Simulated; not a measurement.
# B6O9 at 7 levels of theory: results, times and hardware

B6O9 has 15 atoms, and is taken here as neutral and with spin multiplicity 1. A run at the RPA@PBE/def2-SVP level (210 basis functions) took 7.5 s, on 4 threads of an Arm Neoverse V1, building on an earlier run. Every run below took under a minute.

Neighbour distances: B–O 1.21 to 1.37 Å. Single points, run with an electronic-structure code. Settings: no search from other starts. Each run used 4 threads of an Arm Neoverse V1.

| Method | Basis | Energy (hartree) | Correlation energy (hartree) | HOMO–LUMO gap (eV) | Dipole (D) | Wall time | Notes |
| --- | --- | --- | --- | --- | --- | --- | --- |
| PBE-D4 | def2-SVP (210 functions) | −825.26198 | – | 6.03 | – | 3.2 s | started from an earlier run |
| r²SCAN-D4 | def2-TZVP (465 functions) | −826.70866 | – | 6.78 | 1.12 | 18 s | started from an earlier run; also forces |
| HF | 6-31G (135 functions) | −822.20769 | – | 16.45 | – | 1.1 s |  |
| B3LYP-D4 | 6-31G (135 functions) | −826.52855 | – | 8.00 | – | 3.0 s |  |
| PBE0-D4 | def2-SVP (210 functions) | −825.25894 | – | 8.63 | – | 6.0 s | started from an earlier run |
| MP2 | def2-SVP (210 functions) | −823.99404 | −2.04768 | – | – | 4.9 s | 15 frozen orbitals; started from an earlier run |
| RPA@PBE | def2-SVP (210 functions) | −824.81096 | −3.00918 | – | – | 7.5 s | 15 frozen orbitals; started from an earlier run |

At the same numerical settings on the same kind of machine, B3LYP-D4/6-31G took about 2.7 times as long as HF/6-31G. No ratio to HF/6-31G is drawn for PBE0-D4/def2-SVP, MP2/def2-SVP or RPA@PBE/def2-SVP, since the runs differ in settings.

The RPA@PBE/def2-SVP run was launched with `dft run in.yaml --threads 4 --pin off --events-out ev --progress --plain --max-ram 6963MiB`.

Times are wall-clock times, each measured once on a shared host, where other jobs can slow it. The times of the program are those of a development build of December 2026. Results belong to these settings; their convergence is not shown here.
